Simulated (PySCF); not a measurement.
What CAM-B3LYP and PBE0 cost for C5H8O2

C5H8O2 (SMILES COC=CCC=O) has 15 atoms, and is taken here as neutral and with spin multiplicity 1. An NMR calculation at the PBE0/pcSseg-1 level (159 basis functions) needed 22 s in PySCF, on 1 thread of an Intel Xeon at 2.6 GHz. Every run below took under a minute.

Neighbour distances: C–O 1.20 to 1.41 Å, C–C 1.33 to 1.50 Å, C–H 1.08 to 1.11 Å. NMR calculations with field gradients, computed with PySCF 2.14.0 (with in-house routines). Settings: density fitting. Hardware for each run: 1 thread of an Intel Xeon at 2.6 GHz.

Method     Basis                     Mean C shielding (ppm)  Mean H shielding (ppm)  HOMO–LUMO gap (eV)  Wall time
CAM-B3LYP  pcSseg-0 (79 functions)   73.4                    28.17                   8.70                11 s
PBE0       pcSseg-1 (159 functions)  73.4                    26.93                   6.08                22 s

No cost ratio is given, since the runs differ in settings.

Each time is the wall time of a single run on a host shared with other jobs, which makes it rough. Results belong to these settings; their convergence is not shown here.
